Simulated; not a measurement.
# The cost of calculations on C3H6O6

C3H6O6 (SMILES O=CO.O=CO.O=CO) has 15 atoms, and is taken here as neutral and with spin multiplicity 1. A geometry optimisation at the B3LYP-D4/def2-TZVP level (315 basis functions) took 73 s, on 4 threads of an Intel Xeon at 2.7 GHz.

Neighbour distances at the start: C–O 1.22 to 1.33 Å, O–H 1.01 to 1.04 Å, C–H 1.12 Å. No bond of normal length joins CH2O2, CH2O2 and CH2O2, which come within 1.52 Å. Geometry optimisations, computed with an electronic-structure code.

| Method | Basis | Energy (hartree) | Dipole (D) | Wall time | Hardware |
| --- | --- | --- | --- | --- | --- |
| PBE-D4 | def2-SVP (156 functions) | −568.32562 | 2.09 | 10 s | 4 threads, Arm Neoverse V1 |
| r²SCAN-D4 | def2-TZVP (315 functions) | −569.29719 | 1.99 | 51 s | 4 threads, Intel Xeon at 2.7 GHz |
| HF | 6-31G* (147 functions) | −566.32537 | 1.61 | 13 s | 4 threads, Arm Neoverse V1 |
| B3LYP-D4 | def2-TZVP (315 functions) | −569.59823 | 1.89 | 73 s | 4 threads, Intel Xeon at 2.7 GHz |
| PBE0-D4 | def2-TZVP (315 functions) | −568.96963 | 1.96 | 86 s | 4 threads, Arm Neoverse V1 |

No ratio to PBE-D4/def2-SVP is drawn for r²SCAN-D4/def2-TZVP, B3LYP-D4/def2-TZVP or PBE0-D4/def2-TZVP, since the runs differ in hardware or settings.

The B3LYP-D4/def2-TZVP run was launched with `dft run input.yaml --threads 4 --pin off --max-ram 10240MiB --backend cpu --events-out ev --progress --plain --runs-dir out`.

Times are wall-clock times, each measured once on a shared host, where other jobs can slow it. The program was a development build of December 2026, and later builds may differ in speed. Unless noted, its times include a search for a lower state from other starts. The results hold for the settings shown, and need not be converged.
